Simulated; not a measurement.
# CH6Si3 at 2 levels of theory: results, times and hardware

CH6Si3 (SMILES [SiH3]C1[Si][SiH2]1) has 10 atoms, and is taken here as neutral and with spin multiplicity 1. A run at the r²SCAN-D4/def2-SVP level (98 basis functions) took 5.1 s, on 2 threads of an Intel Xeon at 2.5 GHz (Skylake/Cascade Lake).

Neighbour distances: Si–Si 2.29 Å, Si–C 1.87 to 1.96 Å, Si–H 1.47 Å, C–H 1.09 Å. Single points, computed with an electronic-structure code. Each one ran with 2 threads of an Intel Xeon at 2.5 GHz (Skylake/Cascade Lake).

| Method | Basis | Energy (hartree) | Wall time | Notes |
| --- | --- | --- | --- | --- |
| r²SCAN-D4 | def2-SVP (98 functions) | −909.69560 | 5.1 s | no search from other starts |
| HF | STO-3G (38 functions) | −897.61006 | 1.2 s |  |

No cost ratio is given, since the runs differ in settings.

The r²SCAN-D4/def2-SVP run was launched with `dft run input.yaml --threads 2 --pin off --max-ram 4350MiB --events-out events.jsonl --progress --plain --runs-dir runs`.

Each time is the wall time of a single run on a host shared with other jobs, which makes it rough. The program was a development build of December 2026, and later builds may differ in speed. Unless noted, its times include a search for a lower state from other starts. The results hold for the settings shown, and need not be converged.
